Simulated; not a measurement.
# AgZnF3 at 4 levels of theory: results, times and hardware

The system is a crystal of composition AgZnF3. A run at the r²SCAN level (10 atoms, 6×6×6 k mesh) finished in 2.1 min, on 1 thread of an Intel Xeon 6975P-C (Granite Rapids). Every run below took under five minutes.

Cell: 10 atoms, space group R-3c, edges of 5.709 Å, angles of 60.2°, 13.21 Å³ per atom. Single points with forces and stress, run with an electronic-structure code. Settings: no spin polarisation.

| Method | Basis | k mesh | Gap (eV) | Pressure (GPa) | Largest force (eV/Å) | Wall time | Hardware | Notes |
| --- | --- | --- | --- | --- | --- | --- | --- | --- |
| PBE | PAW, 420 eV | 3×3×3 | 1.59 | 0.0 | 0.000 | 0.84 s | 4 threads, Intel Xeon Platinum 8488C (Sapphire Rapids) |  |
| PBEsol | PAW, 420 eV | 6×6×6 | 1.37 | −5.2 | 0.031 | 1.9 min | 1 thread, Intel Xeon Platinum 8488C (Sapphire Rapids) | also bands on a path, DOS, Bader charges and populations |
| r²SCAN | PAW, 500 eV | 6×6×6 | 2.09 | −5.4 | 0.060 | 2.1 min | 1 thread, Intel Xeon 6975P-C (Granite Rapids) | also bands on a path, DOS, Bader charges, populations and fields on a grid |

No ratio to PBE is drawn for r²SCAN, since the runs differ in hardware and settings.

Starting cell: 10 atoms, space group R-3c, edges of 5.568 Å, angles of 60.7°, 12.40 Å³ per atom. Relaxation of cell and atoms, computed with an electronic-structure code. Settings: plane waves to 500 eV with PAW; a 6×6×6 k mesh; no spin polarisation. r²SCAN+rVV10 took 78 s on 4 threads of an Arm Neoverse V1. Result: relaxed volume 12.22 Å³/atom, gap 2.15 eV.

The r²SCAN run was launched with `dft run input.yaml --threads 1 --pin off --max-ram 2560MiB --backend cpu --events-out ev --progress --plain --runs-dir out`.

Each time is the wall time of a single run on a host shared with other jobs, which makes it rough. The program was a development build of December 2026, and later builds may differ in speed. Gaps are read on the k mesh, which can miss the band edges. Results belong to these settings; their convergence is not shown here.
